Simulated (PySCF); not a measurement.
# How long does B3LYP take for C6H6Cl2Nd?

C6H6Cl2Nd has 15 atoms, and is taken here with a charge of +1 and with spin multiplicity 1. A run at the B3LYP level (183 basis functions) finished in 27 s in PySCF, on 4 threads of an AMD EPYC 7R43 (Zen 3), building on an earlier run. Every run below took under a minute.

Neighbour distances: Nd–Cl 2.49 Å, Nd–C 2.97 to 2.98 Å, C–C 1.40 to 1.41 Å, C–H 1.09 Å. Single points with forces, run with PySCF 2.14.0. Settings: Nd lcecp-1-SVP with ECP49, C def2-SVP, H def2-SVP, Cl def2-SVP (183 functions); density fitting; 3 f electrons in the core, outside the multiplicity; started from an earlier run. Each one ran with 4 threads of an AMD EPYC 7R43 (Zen 3).
- BLYP: 29 s; energy −1185.93944 hartree, HOMO–LUMO gap 3.25 eV
- r²SCAN: 42 s; energy −1185.91539 hartree, HOMO–LUMO gap 3.84 eV
- B3LYP: 27 s; energy −1186.13315 hartree, HOMO–LUMO gap 4.86 eV
- TPSSh: 42 s; energy −1186.15489 hartree, HOMO–LUMO gap 4.41 eV

No ratio to BLYP is drawn for r²SCAN, B3LYP or TPSSh, because of a start from an earlier run.

The B3LYP run was launched with `OMP_NUM_THREADS=4 python run.py`.

Each time is the wall time of a single run on a host shared with other jobs, which makes it rough. The results hold for the settings shown, and need not be converged.
